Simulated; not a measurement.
How long does CCSD(T) take for C2H5ClFGa?

C2H5ClFGa (SMILES [CH3][Ga]([Cl])[CH2]F) has 10 atoms, and is taken here as neutral and with spin multiplicity 1. A run at the CCSD(T)/def2-SVP level (117 basis functions) took 34 s, on 2 threads of an Intel Xeon at 2.5 GHz (Skylake/Cascade Lake).

Neighbour distances: Ga–Cl 2.19 Å, Ga–C 1.97 to 2.00 Å, C–F 1.39 Å, C–H 1.10 to 1.11 Å. Single points, computed with an electronic-structure code. Hardware for each run: 2 threads of an Intel Xeon at 2.5 GHz (Skylake/Cascade Lake).

Method   Basis                       Energy (hartree)  Correlation energy (hartree)  Wall time  Notes
MP2      def2-TZVPP (253 functions)  −2561.98420       −1.00981                      19 s       17 frozen orbitals
CCSD(T)  def2-SVP (117 functions)    −2561.22001       −0.86560                      34 s       17 frozen orbitals

No cost ratio is given, since the runs differ in settings.

Another geometry was used too. Neighbour distances: Ga–Cl 2.10 Å, Ga–C 2.04 to 2.06 Å, C–F 1.42 Å, C–H 1.09 to 1.10 Å. Single point, computed with an electronic-structure code. Settings: def2-SVP (117 functions); no search from other starts. r²SCAN-D4 took 6.0 s on 2 threads of an Intel Xeon at 2.5 GHz (Skylake/Cascade Lake). Result: energy −2563.50164 hartree, HOMO–LUMO gap 5.02 eV.

The CCSD(T)/def2-SVP run was launched with:
    dft run input.yaml --threads 2 --pin off --max-ram 5220MiB --events-out events.jsonl --progress --plain --runs-dir runs

Times are wall-clock times, each measured once on a host shared with other jobs, which makes it rough. The times of the program are those of a development build of December 2026. Unless noted, its times include a search for a lower state from other starts. Results belong to these settings; their convergence is not shown here.
